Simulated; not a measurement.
CH3BF2Si: results and run times by method

CH3BF2Si has 8 atoms, and is taken here as neutral and with spin multiplicity 1. A run at the CCSD(T)/def2-TZVPP level (208 basis functions) took 2.1 min, on 2 threads of an Arm Neoverse V1. Every run below took under five minutes.

Neighbour distances include: Si–F 1.59 Å, B–Si 1.87 Å, C–F 1.33 Å, B–C 1.46 Å. Single points, run with an electronic-structure code. Each one ran with 2 threads of an Arm Neoverse V1.

Method     Basis                       Energy (hartree)  Correlation energy (hartree)  HOMO–LUMO gap (eV)  Dipole (D)  Wall time  Notes
BLYP-D4    def2-TZVPP (208 functions)  −554.01957        –                             2.36                –           2.6 s
revPBE-D4  def2-TZVPP (208 functions)  −553.91849        –                             2.40                –           2.6 s
B97M-V     def2-TZVPP (208 functions)  −553.91213        –                             2.64                –           11 s
r²SCAN-D4  def2-TZVPP (208 functions)  −553.89756        –                             2.65                2.20        6.5 s      also forces
HSE06-D4   def2-TZVPP (208 functions)  −553.63139        –                             3.24                –           3.8 s
PBE0-D4    def2-TZVPP (208 functions)  −553.64988        –                             4.00                –           3.5 s
ωB97X-V    def2-TZVPP (208 functions)  −553.90355        –                             –                   –           10 s
B2PLYP     def2-TZVPP (208 functions)  −553.75731        –                             –                   –           7.5 s      9 frozen orbitals
MP2        def2-QZVPP (388 functions)  −553.17196        −0.95363                      –                   –           27 s       9 frozen orbitals
RPA@PBE    def2-TZVPP (208 functions)  −553.53752        −1.40726                      –                   –           6.5 s      9 frozen orbitals
CCSD(T)    def2-TZVPP (208 functions)  −553.13894        −0.94165                      –                   –           2.1 min    9 frozen orbitals

With matching settings and hardware, B2PLYP/def2-TZVPP took about 2.9 times as long as BLYP-D4/def2-TZVPP, RPA@PBE/def2-TZVPP about 2.5 times and CCSD(T)/def2-TZVPP about 48 times. No ratio to BLYP-D4/def2-TZVPP is drawn for r²SCAN-D4/def2-TZVPP or MP2/def2-QZVPP, since the runs differ in settings.

The CCSD(T)/def2-TZVPP run was launched with:
    dft run in.yaml --threads 2 --pin off --events-out ev --progress --plain --max-ram 4352MiB

Times are wall-clock times, each measured once on a shared host, where other jobs can slow it. The program was a development build of December 2026, and later builds may differ in speed. Unless noted, its times include a search for a lower state from other starts. The results hold for the settings shown, and need not be converged.
